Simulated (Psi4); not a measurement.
# What PBE and CCSD cost for GePH4

GePH4 has 6 atoms, and is taken here as neutral and with spin multiplicity 2. A run at the CCSD/def2-TZVP level (109 basis functions) took 2.5 min in Psi4, on 1 thread of an Intel Xeon Platinum 8488C (Sapphire Rapids). Every run below took under five minutes.

Neighbour distances: Ge–P 2.36 Å, Ge–H 1.65 Å, P–H 1.38 Å. Single points, computed with Psi4 1.11. Settings: def2-TZVP (109 functions); unrestricted.

| Method | Energy (hartree) | Correlation energy (hartree) | Dipole (D) | Wall time | Hardware | Notes |
| --- | --- | --- | --- | --- | --- | --- |
| PBE | −2420.22700 | – | 1.28 | 28 s | 1 thread, Intel Xeon 6975P-C (Granite Rapids) | also forces |
| SVWN5 | −2416.26357 | – | 1.21 | 22 s | 1 thread, Intel Xeon 6975P-C (Granite Rapids) | also forces |
| TPSS | −2420.71096 | – | 1.36 | 57 s | 1 thread, Intel Xeon 6975P-C (Granite Rapids) | also forces |
| r²SCAN | −2420.66859 | – | 1.32 | 44 s | 1 thread, Intel Xeon 6975P-C (Granite Rapids) |  |
| B3LYP | −2420.77776 | – | 1.37 | 74 s | 1 thread, Intel Xeon Platinum 8259CL (Cascade Lake) | also forces |
| PBE0 | −2420.31028 | – | 1.33 | 50 s | 1 thread, Intel Xeon Platinum 8259CL (Cascade Lake) |  |
| CCSD | −2418.80733 | −0.42547 | – | 2.5 min | 1 thread, Intel Xeon Platinum 8488C (Sapphire Rapids) | 14 frozen orbitals |

With matching settings and hardware, TPSS took about 2.0 times as long as PBE. No ratio to PBE is drawn for the other higher levels, since the runs differ in hardware or settings.

Another geometry was used too. Neighbour distances: Ge–P 2.31 Å, Ge–H 1.56 to 1.57 Å, P–H 1.39 Å. Single points, computed with Psi4 1.11. Settings: aug-cc-pVDZ (99 functions); unrestricted. Each run used 1 thread of an Intel Xeon Platinum 8488C (Sapphire Rapids).

| Method | Energy (hartree) | Correlation energy (hartree) | Dipole (D) | Wall time | Notes |
| --- | --- | --- | --- | --- | --- |
| HF | −2418.36562 | – | 1.23 | 55 s | also forces |
| MP2 | −2418.60825 | −0.24264 | – | 25 s | 14 frozen orbitals |

No cost ratio is given, since the runs differ in settings.

The CCSD/def2-TZVP run was launched with `python geh4p_ase.py`.

Times are wall-clock times, each measured once on a shared host, where other jobs can slow it. Results belong to these settings; their convergence is not shown here.
